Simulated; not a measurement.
SbNH4 at 8 levels of theory: results, times and hardware

SbNH4 has 6 atoms, and is taken here with a charge of +1 and with spin multiplicity 2. A run at the CCSD(T)/def2-TZVPP level (137 basis functions) finished in 65 s, on 2 threads of an Intel Xeon Platinum 8488C (Sapphire Rapids). Every run below took under five minutes.

Neighbour distances: Sb–N 2.04 Å, Sb–H 1.71 to 1.72 Å, N–H 1.01 Å. Single points, run with an electronic-structure code. Settings: unrestricted; core potential. Hardware for each run: 2 threads of an Intel Xeon Platinum 8488C (Sapphire Rapids).

Method     Basis                       Energy (hartree)  Correlation energy (hartree)  Wall time  Notes
PBE-D4     def2-TZVPP (137 functions)  −297.00372        –                             3.7 s
r²SCAN-D4  def2-TZVPP (137 functions)  −297.13542        –                             9.0 s
B3LYP-D4   def2-TZVPP (137 functions)  −297.16340        –                             7.0 s
PBE0-D4    def2-TZVPP (137 functions)  −297.01184        –                             5.5 s
ωB97M-V    def2-TZVPP (137 functions)  −296.99397        –                             18 s
B2PLYP     def2-TZVPP (137 functions)  −296.80831        –                             9.5 s      5 frozen orbitals
MP2        def2-QZVPP (259 functions)  −296.51703        −0.77305                      21 s       5 frozen orbitals
CCSD(T)    def2-TZVPP (137 functions)  −296.29931        −0.56027                      65 s       5 frozen orbitals

No ratio to PBE-D4/def2-TZVPP is drawn for the higher levels, because of different settings or searches for a lower state.

The CCSD(T)/def2-TZVPP run was launched with:
    dft run in.yaml --threads 2 --pin off --events-out ev --progress --plain --max-ram 4352MiB

Times are wall-clock times, each measured once on a shared host, where other jobs can slow it. The times of the program are those of a development build of December 2026. Unless noted, its times include a search for a lower state from other starts. Results belong to these settings; their convergence is not shown here.
